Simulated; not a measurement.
# C4H6Na at 2 levels of theory: results, times and hardware

C4H6Na has 11 atoms, and is taken here as neutral and with spin multiplicity 2. A run at the r²SCAN-D4/def2-SVP level (101 basis functions) took 4.5 s, on 2 threads of an Arm Neoverse V1. Every run below took under ten seconds.

Neighbour distances: Na–C 2.58 to 2.82 Å, C–C 1.30 to 1.51 Å, Na–H 2.26 Å, C–H 1.08 to 1.12 Å. Single points, computed with an electronic-structure code. Settings: unrestricted. Each run used 2 threads of an Arm Neoverse V1.
- r²SCAN-D4 (def2-SVP, 101 functions; no search from other starts): 4.5 s; energy −317.93365 hartree
- HF (STO-3G, 35 functions): 0.32 s; energy −312.77699 hartree

No cost ratio is given, since the runs differ in settings.

The r²SCAN-D4/def2-SVP run was launched with `dft run input.yaml --threads 2 --pin off --max-ram 4350MiB --events-out events.jsonl --progress --plain --runs-dir runs`.

Each time is the wall time of a single run on a shared host, where other jobs can slow it. The program was a development build of December 2026, and later builds may differ in speed. Unless noted, its times include a search for a lower state from other starts. Results belong to these settings; their convergence is not shown here.
